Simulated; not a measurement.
# How long does CCSD(T) take for CH6OSSi2?

CH6OSSi2 (SMILES O[SiH]1[SiH2]CS1) has 11 atoms, and is taken here as neutral and with spin multiplicity 1. A run at the CCSD(T)/def2-TZVPP level (272 basis functions) took 2.8 min, on 4 threads of an Arm Neoverse V1. Every run below took under five minutes.

Neighbour distances include: Si–S 2.16 Å, Si–Si 2.33 Å, Si–O 1.64 Å, C–S 1.84 Å. Single points, computed with an electronic-structure code. Hardware for each run: 4 threads of an Arm Neoverse V1.

| Method | Basis | Energy (hartree) | Correlation energy (hartree) | HOMO–LUMO gap (eV) | Dipole (D) | Wall time | Notes |
| --- | --- | --- | --- | --- | --- | --- | --- |
| PBE-D4 | def2-TZVPP (272 functions) | −1093.66984 | – | 4.29 | 1.66 | 3.0 s | also forces |
| r²SCAN-D4 | def2-TZVPP (272 functions) | −1094.12800 | – | 4.80 | 1.78 | 6.0 s | also forces |
| PBE0-D4 | def2-TZVPP (272 functions) | −1093.76519 | – | 6.27 | – | 4.0 s |  |
| ωB97M-V | def2-TZVPP (272 functions) | −1094.15496 | – | 10.06 | 1.79 | 15 s | also forces |
| ωB97X-V | def2-TZVPP (272 functions) | −1094.07758 | – | 10.53 | – | 10 s |  |
| B2PLYP | def2-TZVPP (272 functions) | −1093.80822 | – | – | – | 7.0 s | 17 frozen orbitals |
| MP2 | def2-QZVPP (504 functions) | −1092.69142 | −0.88889 | – | – | 25 s | 17 frozen orbitals |
| CCSD(T) | def2-TZVPP (272 functions) | −1092.68179 | −0.91385 | – | – | 2.8 min | 17 frozen orbitals |

With matching settings and hardware, r²SCAN-D4/def2-TZVPP took about 2.0 times as long as PBE-D4/def2-TZVPP, and ωB97M-V/def2-TZVPP about 5.0 times. No ratio to PBE-D4/def2-TZVPP is drawn for the other higher levels, since the runs differ in settings.

The CCSD(T)/def2-TZVPP run was launched with `dft run in.yaml --threads 4 --pin off --events-out ev --progress --plain --max-ram 10444MiB`.

Times are wall-clock times, each measured once on a host shared with other jobs, which makes it rough. The times of the program are those of a development build of December 2026. Unless noted, its times include a search for a lower state from other starts. Results belong to these settings; their convergence is not shown here.
